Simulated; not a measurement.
# C2H4SSi at 6 levels of theory: results, times and hardware

C2H4SSi (SMILES CSC#[SiH]) has 8 atoms, and is taken here as neutral and with spin multiplicity 1. A run at the CCSD(T)/def2-TZVPP level (202 basis functions) needed 98 s, on 2 threads of an Arm Neoverse V1.

Neighbour distances: C–S 1.60 to 1.82 Å, Si–C 1.71 Å, Si–H 1.52 Å, C–H 1.09 Å. Single points, run with an electronic-structure code. Settings: def2-TZVPP (202 functions). Hardware for each run: 2 threads of an Arm Neoverse V1.

| Method | Energy (hartree) | Correlation energy (hartree) | HOMO–LUMO gap (eV) | Wall time | Notes |
| --- | --- | --- | --- | --- | --- |
| PBE-D4 | −765.83656 | – | – | 2.8 s |  |
| r²SCAN-D4 | −766.14912 | – | – | 5.5 s |  |
| B3LYP-D4 | −766.30201 | – | – | 4.0 s |  |
| PBE0-D4 | −765.89337 | – | 4.48 | 6.5 s |  |
| ωB97M-V | −766.16392 | – | – | 13 s |  |
| CCSD(T) | −765.14772 | −0.68746 | – | 98 s | 12 frozen orbitals |

On like hardware and at like settings, r²SCAN-D4 took about 2.0 times as long as PBE-D4, ωB97M-V about 4.7 times and CCSD(T) about 35 times. No ratio to PBE-D4 is drawn for PBE0-D4, because of possibly different loads on the hosts.

The CCSD(T) run was launched with `dft run in.yaml --threads 2 --pin off --events-out ev --progress --plain --max-ram 4352MiB`.

Times are wall-clock times, each measured once on a shared host, where other jobs can slow it. The times of the program are those of a development build of December 2026. Unless noted, its times include a search for a lower state from other starts. The results hold for the settings shown, and need not be converged.
